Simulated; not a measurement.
# C5H6ClNSi at 3 levels of theory: results, times and hardware

C5H6ClNSi (SMILES N#CC1C=CC(Cl)[SiH2]1) has 14 atoms, and is taken here as neutral and with spin multiplicity 1. A run at the CCSD(T)/def2-SVP level (150 basis functions) finished in 32 s, on 4 threads of an Arm Neoverse V1. Every run below took under a minute.

Neighbour distances include: C–Cl 1.83 Å, Si–C 1.91 to 1.93 Å, C–N 1.16 Å, C–C 1.34 to 1.52 Å. Single points, run with an electronic-structure code. Each one ran with 4 threads of an Arm Neoverse V1.
- MP2 (def2-TZVPP, 354 functions; 16 frozen orbitals): 12 s; energy −997.08750 hartree, correlation energy −1.28580 hartree
- CCSD(T) (def2-SVP, 150 functions; 16 frozen orbitals): 32 s; energy −996.40248 hartree, correlation energy −1.14004 hartree

No cost ratio is given, since the runs differ in settings.

Another geometry was used too. Neighbour distances include: C–Cl 1.81 Å, Si–C 1.92 to 1.93 Å, C–N 1.14 Å, C–C 1.32 to 1.51 Å. Single point, run with an electronic-structure code. Settings: def2-SVP (150 functions); no search from other starts. r²SCAN-D4 took 2.3 s on 4 threads of an Arm Neoverse V1. Result: energy −997.92447 hartree.

The CCSD(T)/def2-SVP run was launched with `dft run input.yaml --threads 4 --pin off --max-ram 7830MiB --events-out events.jsonl --progress --plain --runs-dir runs`.

Times are wall-clock times, each measured once on a shared host, where other jobs can slow it. The times of the program are those of a development build of December 2026. Unless noted, its times include a search for a lower state from other starts. The results hold for the settings shown, and need not be converged.
